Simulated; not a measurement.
What r²SCAN and CCSD(T) cost for Sn2H4O

Sn2H4O (SMILES [OH+]1[SnH-][SnH2]1) has 7 atoms, and is taken here as neutral and with spin multiplicity 1. A run at the CCSD(T)/def2-TZVP level (155 basis functions) finished in 56 s, on 2 threads of an Arm Neoverse V2. Every run below took under a minute.

Neighbour distances: Sn–Sn 3.36 Å, Sn–O 2.21 to 2.33 Å, Sn–H 1.91 to 2.00 Å, O–H 0.96 Å. Single points, run with an electronic-structure code. Each one ran with 2 threads of an Arm Neoverse V2.

Method     Basis                    Energy (hartree)  Wall time  Notes
r²SCAN-D4  def2-SVP (86 functions)  −506.24561        1.3 s      no search from other starts; core potential
HF         STO-3G (63 functions)    −12002.58906      0.64 s

No ratio is drawn from the two times, since the runs differ in settings.

Another geometry was used too. Neighbour distances: Sn–Sn 2.84 Å, Sn–O 2.19 to 2.25 Å, Sn–H 1.73 to 1.79 Å, O–H 0.97 Å. Single point, run with an electronic-structure code. Settings: def2-TZVP (155 functions); core potential. CCSD(T) (9 frozen orbitals) took 56 s on 2 threads of an Arm Neoverse V2. Result: energy −504.83629 hartree, correlation energy −0.91360 hartree.

The CCSD(T)/def2-TZVP run was launched with:
    dft run input.yaml --threads 2 --pin off --max-ram 4350MiB --events-out events.jsonl --progress --plain --runs-dir runs

Each time is the wall time of a single run on a shared host, where other jobs can slow it. The times of the program are those of a development build of December 2026. Unless noted, its times include a search for a lower state from other starts. The results hold for the settings shown, and need not be converged.
